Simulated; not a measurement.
# How long does PBE0 take for AlSiH4F?

AlSiH4F (SMILES [F][AlH][SiH3]) has 7 atoms, and is taken here as neutral and with spin multiplicity 3, which need not be its ground state. A run at the PBE0/def2-TZVPD level (162 basis functions) needed 2.6 s, on 2 threads of an Intel Xeon 6975P-C (Granite Rapids). Every run below took under ten seconds.

Neighbour distances: Al–Si 2.45 Å, Al–F 1.65 Å, Si–H 1.49 Å, Al–H 1.58 Å. Single point, computed with an electronic-structure code. Settings: def2-TZVPD (162 functions); unrestricted. PBE0 took 2.6 s on 2 threads of an Intel Xeon 6975P-C (Granite Rapids). Result: energy −633.80713 hartree.

Another geometry was used too. Neighbour distances: Al–Si 2.41 Å, Al–F 1.65 Å, Si–H 1.48 Å, Al–H 1.55 Å. Single point, run with an electronic-structure code. Settings: def2-SVP (70 functions); unrestricted; no search from other starts. r²SCAN-D4 took 1.1 s on 2 threads of an Intel Xeon 6975P-C (Granite Rapids). Result: energy −633.72117 hartree.

The PBE0/def2-TZVPD run was launched with `dft run input.yaml --threads 2 --pin off --max-ram 4350MiB --events-out events.jsonl --progress --plain --runs-dir runs`.

Each time is the wall time of a single run on a host shared with other jobs, which makes it rough. The program was a development build of December 2026, and later builds may differ in speed. Unless noted, its times include a search for a lower state from other starts. Results belong to these settings; their convergence is not shown here.
